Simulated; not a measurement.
# Timings for GeSi2H8O: PBE, CCSD(T) and more

GeSi2H8O (SMILES [SiH3][O][GeH2][SiH3]) has 12 atoms, and is taken here as neutral and with spin multiplicity 1. A run at the CCSD(T)/def2-TZVPP level (275 basis functions) needed 3.5 min, on 4 threads of an Arm Neoverse V2. Every run below took under five minutes.

Neighbour distances include: Ge–Si 2.38 Å, Ge–O 1.79 Å, Si–O 1.63 Å, Ge–H 1.54 Å. Single points, computed with an electronic-structure code. Each one ran with 4 threads of an Arm Neoverse V2.

| Method | Basis | Energy (hartree) | Correlation energy (hartree) | HOMO–LUMO gap (eV) | Dipole (D) | Wall time | Notes |
| --- | --- | --- | --- | --- | --- | --- | --- |
| PBE-D4 | def2-TZVPP (275 functions) | −2735.41472 | – | 5.53 | 1.29 | 3.0 s | also forces |
| r²SCAN-D4 | def2-TZVPP (275 functions) | −2736.02338 | – | 6.14 | 1.34 | 4.4 s | also forces |
| PBE0-D4 | def2-TZVPP (275 functions) | −2735.53545 | – | 7.65 | – | 3.4 s |  |
| ωB97M-V | def2-TZVPP (275 functions) | −2735.91898 | – | 11.52 | 1.39 | 13 s | also forces |
| ωB97X-V | def2-TZVPP (275 functions) | −2735.82000 | – | 11.96 | – | 9.0 s |  |
| B2PLYP | def2-TZVPP (275 functions) | −2735.45969 | – | – | – | 6.0 s | 20 frozen orbitals |
| MP2 | def2-QZVPP (526 functions) | −2733.98908 | −1.05201 | – | – | 24 s | 20 frozen orbitals |
| CCSD(T) | def2-TZVPP (275 functions) | −2733.70325 | −0.83088 | – | – | 3.5 min | 20 frozen orbitals |

With matching settings and hardware, r²SCAN-D4/def2-TZVPP took about 1.5 times as long as PBE-D4/def2-TZVPP, and ωB97M-V/def2-TZVPP about 4.4 times. No ratio to PBE-D4/def2-TZVPP is drawn for the other higher levels, since the runs differ in settings.

The CCSD(T)/def2-TZVPP run was launched with `dft run in.yaml --threads 4 --pin off --events-out ev --progress --plain --max-ram 10444MiB`.

Times are wall-clock times, each measured once on a shared host, where other jobs can slow it. The times of the program are those of a development build of December 2026. Unless noted, its times include a search for a lower state from other starts. The results hold for the settings shown, and need not be converged.
